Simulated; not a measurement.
# The cost of calculations on Zr33O64

The system is a supercell of composition Zr33O64 with a charge of −1 per cell. A run at the HSE06 level (97 atoms, 1×1×1 shifted k mesh) finished in 2.0 min, on one NVIDIA GB300 GPU and 8 threads of an Arm Neoverse V2.

Cell: 97 atoms, edges of 10.256, 10.423 and 10.590 Å, angles of 90°, 99.6° and 90°, 11.51 Å³ per atom. Single point with forces, populations and analysis of states, run with an electronic-structure code. Settings: plane waves to 420 eV with PAW; a 1×1×1 shifted k mesh; spin-polarised; symmetry off. HSE06 took 2.0 min on one NVIDIA GB300 GPU and 8 threads of an Arm Neoverse V2. Result: gap 0.82 eV, largest force 0.546 eV/Å, net moment 1.00 μB.

The forces show that the atoms are well away from equilibrium.

Starting cell: 97 atoms, edges of 10.256, 10.423 and 10.590 Å, angles of 90°, 99.6° and 90°, 11.51 Å³ per atom. Its atoms' positions may differ from those above. Relaxation of the atoms, run with an electronic-structure code. Further output: populations. Settings: plane waves to 420 eV with PAW; a 1×1×1 shifted k mesh; spin-polarised; symmetry off. PBEsol took 31 s on one NVIDIA GB300 GPU and 8 threads of an Arm Neoverse V2. Result: gap 0.18 eV, net moment 1.00 μB.

The HSE06 run was launched with `dft run in.yaml --threads 8 --pin off --max-ram 118750MiB --runs-dir r --events-out ev --progress --plain --backend cuda --devices 0,`.

Each time is the wall time of a single run on a host shared with other jobs, which makes it rough. Other jobs may have used the GPU too. The program was a development build of December 2026, and later builds may differ in speed. With spin, its times can include a search for a lower state. Gaps lie between the cell's highest filled and lowest empty level on the k mesh. Results belong to these settings; their convergence is not shown here.
